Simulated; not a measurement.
# Timings for C2H3OSi: PBE, CCSD(T) and more

C2H3OSi has 7 atoms, and is taken here with a charge of +1 and with spin multiplicity 1. A run at the CCSD(T)/def2-TZVPP level (177 basis functions) finished in 47 s, on 2 threads of an Arm Neoverse V1. Every run below took under a minute.

Neighbour distances: Si–C 1.77 Å, C–O 1.25 to 1.37 Å, C–H 1.08 to 1.09 Å. Single points, computed with an electronic-structure code. Settings: def2-TZVPP (177 functions). Each one ran with 2 threads of an Arm Neoverse V1.
- PBE-D4: 2.4 s; energy −442.06791 hartree
- r²SCAN-D4: 4.6 s; energy −442.26966 hartree
- B3LYP-D4: 2.8 s; energy −442.41785 hartree
- PBE0-D4: 2.9 s; energy −442.08768 hartree, HOMO–LUMO gap 3.92 eV
- ωB97M-V: 9.5 s; energy −442.31238 hartree
- CCSD(T) (8 frozen orbitals): 47 s; energy −441.63589 hartree, correlation energy −0.68494 hartree

At the same numerical settings on the same kind of machine, r²SCAN-D4 took about 1.9 times as long as PBE-D4, ωB97M-V about 4.0 times and CCSD(T) about 19 times.

The CCSD(T) run was launched with `dft run in.yaml --threads 2 --pin off --events-out ev --progress --plain --max-ram 4352MiB`.

Times are wall-clock times, each measured once on a shared host, where other jobs can slow it. The program was a development build of December 2026, and later builds may differ in speed. Unless noted, its times include a search for a lower state from other starts. The results hold for the settings shown, and need not be converged.
